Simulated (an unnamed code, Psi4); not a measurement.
# What r²SCAN and CCSD(T) cost for C2F2N

C2F2N (SMILES N#C[C+](F)F) has 5 atoms, and is taken here with a charge of +1 and with spin multiplicity 1. A run at the CCSD(T)/def2-TZVPP level (155 basis functions) took 2.2 min in the unnamed code, on 1 thread of an AMD EPYC (Zen 3).

Neighbour distances: C–F 1.24 Å, C–N 1.17 Å, C–C 1.41 Å. Single points, run with the unnamed code. Hardware for each run: 1 thread of an AMD EPYC (Zen 3).

| Method | Basis | Energy (hartree) | Correlation energy (hartree) | HOMO–LUMO gap (eV) | Wall time | Notes |
| --- | --- | --- | --- | --- | --- | --- |
| PBE0 | def2-TZVPD (191 functions) | −330.00250 | – | 6.11 | 15 s | also forces |
| CCSD(T) | def2-TZVPP (155 functions) | −329.78261 | −1.00163 | – | 2.2 min | 5 frozen orbitals |

No ratio is drawn from the two times, since the runs differ in settings.

Another geometry was used too. Neighbour distances: C–F 1.32 Å, C–N 1.16 Å, C–C 1.37 Å. Single points, run with Psi4 1.11. Settings: aug-cc-pVDZ (115 functions). Each one ran with 1 thread of an Intel Xeon at 2.5 GHz (Skylake/Cascade Lake).

| Method | Energy (hartree) | HOMO–LUMO gap (eV) | Notes |
| --- | --- | --- | --- |
| ωB97M-V | −330.15574 | 10.64 |  |
| B2PLYP | −329.98653 | – | 5 frozen orbitals; density fitting for correlation |

Another geometry was used too. Neighbour distances: C–F 1.25 Å, C–N 1.15 Å, C–C 1.42 Å. Single point, computed with the unnamed code. Settings: def2-SVP (70 functions); no search from other starts. r²SCAN-D4 took 3.6 s on 1 thread of an AMD EPYC (Zen 3). Result: energy −329.79391 hartree.

The CCSD(T)/def2-TZVPP run was launched with `dft run input.yaml --threads 1 --pin off --max-ram 2610MiB --events-out events.jsonl --progress --plain --runs-dir runs`.

Each time is the wall time of a single run on a host shared with other jobs, which makes it rough. The times of the unnamed code are those of a development build of December 2026. Unless noted, its times include a search for a lower state from other starts. The results hold for the settings shown, and need not be converged.
